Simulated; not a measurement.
# YbScSbO at 2 levels of theory: results, times and hardware

The system is a crystal of composition YbScSbO. A run at the r²SCAN level (8 atoms, 12×12×2 k mesh) needed 55 s, on 1 thread of an Intel Xeon 6975P-C (Granite Rapids). Every run below took under a minute.

Starting cell: 4 atoms, space group P-6m2, edges of 4.811, 4.811 and 4.980 Å, angles of 90°, 90° and 120°, 24.95 Å³ per atom. Relaxation of cell and atoms, computed with an electronic-structure code. Further output: populations. Settings: plane waves to 420 eV with PAW; a 4×4×3 k mesh; spin-polarised. PBE took 38 s on 1 thread of an Intel Xeon 6975P-C (Granite Rapids). Result: relaxed volume 23.17 Å³/atom, no gap, net moment 0.86 μB.

Another cell: 8 atoms, space group P-6m2, edges of 3.475, 3.475 and 14.336 Å, angles of 90°, 90° and 120°, 18.74 Å³ per atom. Single point with forces and stress, computed with an electronic-structure code. Settings: plane waves to 500 eV with PAW; a 12×12×2 k mesh; no spin polarisation. r²SCAN took 55 s on 1 thread of an Intel Xeon 6975P-C (Granite Rapids). Result: no gap, pressure −1.7 GPa, largest force 0.048 eV/Å.

The r²SCAN run was launched with `dft run input.yaml --threads 1 --pin off --max-ram 2560MiB --backend cpu --events-out ev --progress --plain --runs-dir out`.

Each time is the wall time of a single run on a shared host, where other jobs can slow it. The program was a development build of December 2026, and later builds may differ in speed. The results hold for the settings shown, and need not be converged.
